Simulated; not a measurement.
# C3H7Al: results and run times by method

C3H7Al (SMILES [CH3][Al]1[CH2][CH2]1) has 11 atoms, and is taken here as neutral and with spin multiplicity 1. A run at the CCSD(T)/def2-TZVPP level (233 basis functions) took 8.0 min, on 2 threads of an Arm Neoverse V1.

Neighbour distances: Al–C 1.91 to 1.94 Å, C–C 1.59 Å, C–H 1.09 Å. Single points, computed with an electronic-structure code. Each one ran with 2 threads of an Arm Neoverse V1.

| Method | Basis | Energy (hartree) | Correlation energy (hartree) | HOMO–LUMO gap (eV) | Dipole (D) | Wall time | Notes |
| --- | --- | --- | --- | --- | --- | --- | --- |
| BLYP-D4 | def2-TZVPP (233 functions) | −360.90446 | – | 2.99 | – | 2.9 s |  |
| revPBE-D4 | def2-TZVPP (233 functions) | −360.88980 | – | 3.09 | – | 3.0 s |  |
| B97M-V | def2-TZVPP (233 functions) | −360.90338 | – | 3.40 | – | 14 s |  |
| r²SCAN-D4 | def2-TZVPP (233 functions) | −360.85547 | – | 3.54 | 1.74 | 7.5 s | also forces |
| BHLYP-D4 | def2-TZVPP (233 functions) | −360.88541 | – | 6.69 | – | 4.5 s |  |
| HSE06-D4 | def2-TZVPP (233 functions) | −360.68469 | – | 4.15 | – | 4.6 s |  |
| PBE0-D4 | def2-TZVPP (233 functions) | −360.69871 | – | 4.91 | – | 4.2 s |  |
| B2PLYP | def2-TZVPP (233 functions) | −360.72276 | – | – | – | 8.0 s | 8 frozen orbitals |
| MP2 | def2-QZVPP (451 functions) | −360.23403 | −0.63831 | – | – | 34 s | 8 frozen orbitals |
| RPA@PBE | def2-TZVPP (233 functions) | −360.57278 | −1.02838 | – | – | 9.0 s | 8 frozen orbitals |
| CCSD(T) | def2-TZVPP (233 functions) | −360.25114 | −0.66783 | – | – | 8.0 min | 8 frozen orbitals |

At the same numerical settings on the same kind of machine, B2PLYP/def2-TZVPP took about 2.8 times as long as BLYP-D4/def2-TZVPP, RPA@PBE/def2-TZVPP about 3.1 times and CCSD(T)/def2-TZVPP about 160 times. No ratio to BLYP-D4/def2-TZVPP is drawn for r²SCAN-D4/def2-TZVPP or MP2/def2-QZVPP, since the runs differ in settings.

The CCSD(T)/def2-TZVPP run was launched with `dft run in.yaml --threads 2 --pin off --events-out ev --progress --plain --max-ram 4352MiB`.

Times are wall-clock times, each measured once on a host shared with other jobs, which makes it rough. The program was a development build of December 2026, and later builds may differ in speed. Unless noted, its times include a search for a lower state from other starts. Results belong to these settings; their convergence is not shown here.
